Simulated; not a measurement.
# What PBE and CCSDT(Q) cost for GaAlNH

GaAlNH has 4 atoms, and is taken here as neutral and with spin multiplicity 5, which need not be its ground state. A run at the CCSDT(Q)/cc-pVDZ level (64 basis functions) needed 2.4 min, on 1 thread of an Arm Neoverse V1. Every run below took under five minutes.

Neighbour distances: Ga–Al 2.59 Å, Al–N 1.72 Å, N–H 1.02 Å. Single points, computed with an electronic-structure code. Hardware for each run: 1 thread of an Arm Neoverse V1.

| Method | Basis | Energy (hartree) | Correlation energy (hartree) | Wall time | Notes |
| --- | --- | --- | --- | --- | --- |
| LDA | cc-pVDZ (64 functions) | −2217.90237 | – | 2.2 s | unrestricted |
| PBE | cc-pVDZ (64 functions) | −2221.95896 | – | 4.0 s | unrestricted |
| r²SCAN | cc-pVDZ (64 functions) | −2222.38727 | – | 9.0 s | unrestricted |
| HF | cc-pVDZ (64 functions) | −2220.06522 | – | 7.0 s | unrestricted |
| B3LYP | cc-pVDZ (64 functions) | −2222.51563 | – | 4.9 s | unrestricted |
| PBE0 | cc-pVDZ (64 functions) | −2222.02211 | – | 5.5 s | unrestricted |
| ωB97M-V | cc-pVDZ (64 functions) | −2222.30005 | – | 23 s | unrestricted |
| B2PLYP | cc-pVDZ (64 functions) | −2221.85634 | – | 5.5 s | 20 frozen orbitals; unrestricted |
| MP2 | STO-3G (33 functions) | −2194.35666 | −0.07002 | 7.5 s | no frozen orbitals; restricted open-shell |
| RPA@PBE | cc-pVDZ (64 functions) | −2220.42987 | −0.40350 | 6.5 s | 20 frozen orbitals; unrestricted |
| CCSD | cc-pVDZ (64 functions) | −2220.30753 | −0.24231 | 25 s | 20 frozen orbitals; unrestricted |
| CCSD(T) | cc-pVDZ (64 functions) | −2220.31612 | −0.25090 | 26 s | 20 frozen orbitals; unrestricted |
| CCSDT(Q) | cc-pVDZ (64 functions) | −2220.31890 | −0.25368 | 2.4 min | 20 frozen orbitals; unrestricted |

No ratio to PBE/cc-pVDZ is drawn for the higher levels, because of different settings or searches for a lower state. CCSDT(Q)/cc-pVDZ lies 2.78 millihartree below CCSD(T)/cc-pVDZ.

The CCSDT(Q)/cc-pVDZ run was launched with `dft run in.yaml --threads 1 --pin off --events-out ev --progress --plain --max-ram 2393MiB`.

Each time is the wall time of a single run on a host shared with other jobs, which makes it rough. The program was a development build of December 2026, and later builds may differ in speed. Unless noted, its times include a search for a lower state from other starts. Results belong to these settings; their convergence is not shown here.
